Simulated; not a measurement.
TaSnS3 at 2 levels of theory: results, times and hardware

The system is a crystal of composition TaSnS3. A relaxation of cell and atoms at the r²SCAN level (5 atoms, 4×4×4 k mesh) finished in 24 s, on 1 thread of an Arm Neoverse V1. Every run below took under a minute.

Starting cell: 5 atoms, space group Pm-3m, edges of 4.628 Å, angles of 90°, 19.82 Å³ per atom. Relaxation of cell and atoms, computed with an electronic-structure code. Settings: plane waves to 500 eV with PAW; a 4×4×4 k mesh; no spin polarisation. r²SCAN took 24 s on 1 thread of an Arm Neoverse V1. Result: relaxed volume 22.26 Å³/atom, no gap.

Starting cell: 5 atoms, space group Pm-3m, edges of 4.611 Å, angles of 90°, 19.60 Å³ per atom. Relaxation of cell and atoms, run with an electronic-structure code. Settings: plane waves to 420 eV with PAW; a 4×4×4 k mesh; no spin polarisation. PBEsol took 8.9 s on 1 thread of an Arm Neoverse V1. Result: relaxed volume 21.62 Å³/atom, no gap.

The r²SCAN run was launched with:
    dft run input.yaml --threads 1 --pin off --max-ram 2560MiB --backend cpu --events-out ev --progress --plain --runs-dir out

Each time is the wall time of a single run on a host shared with other jobs, which makes it rough. The times of the program are those of a development build of December 2026. Results belong to these settings; their convergence is not shown here.
